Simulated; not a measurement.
Timings for SiNH6SF: PBE, CCSD(T) and more

SiNH6SF has 10 atoms, and is taken here as neutral and with spin multiplicity 1. A run at the CCSD(T)/def2-TZVPP level (230 basis functions) took 60 s, on 4 threads of an AMD EPYC 7R43 (Zen 3).

Neighbour distances include: Si–S 2.40 Å, Si–F 1.92 Å, Si–N 1.70 Å, S–H 1.34 to 1.52 Å. The geometry comes from a search for a transition state. Single points, run with an electronic-structure code. Each one ran with 4 threads of an AMD EPYC 7R43 (Zen 3).

Method     Basis                       Energy (hartree)  Correlation energy (hartree)  HOMO–LUMO gap (eV)  Wall time  Notes
LDA        def2-TZVPP (230 functions)  −842.37033        –                             –                   0.95 s
PBE-D4     def2-TZVPP (230 functions)  −845.53551        –                             –                   1.4 s
B97M-V     def2-TZVPP (230 functions)  −845.78926        –                             –                   5.0 s
r²SCAN-D4  def2-TZVPP (230 functions)  −845.89222        –                             –                   2.5 s
HF         STO-3G (34 functions)       −833.94856        –                             –                   0.10 s
B3LYP-D4   def2-TZVPP (230 functions)  −846.06923        –                             –                   1.9 s
PBE0-D4    def2-TZVPP (230 functions)  −845.59625        –                             7.85                2.0 s
ωB97M-V    def2-TZVPP (230 functions)  −845.91096        –                             –                   4.7 s
B2PLYP     def2-TZVPP (230 functions)  −845.66367        –                             –                   3.4 s      12 frozen orbitals
MP2        def2-QZVPP (434 functions)  −844.86026        −0.88875                      –                   12 s       12 frozen orbitals
RPA@PBE    def2-TZVPP (230 functions)  −845.22508        −1.34206                      –                   3.1 s      12 frozen orbitals
CCSD(T)    def2-TZVPP (230 functions)  −844.83505        −0.89162                      –                   60 s       12 frozen orbitals

At the same numerical settings on the same kind of machine, B2PLYP/def2-TZVPP took about 2.5 times as long as PBE-D4/def2-TZVPP, RPA@PBE/def2-TZVPP about 2.3 times and CCSD(T)/def2-TZVPP about 44 times. No ratio to PBE-D4/def2-TZVPP is drawn for MP2/def2-QZVPP, since the runs differ in settings.

The CCSD(T)/def2-TZVPP run was launched with:
    dft run in.yaml --threads 4 --pin off --events-out ev --progress --plain --max-ram 9574MiB

Times are wall-clock times, each measured once on a shared host, where other jobs can slow it. The times of the program are those of a development build of December 2026. Unless noted, its times include a search for a lower state from other starts. The results hold for the settings shown, and need not be converged.
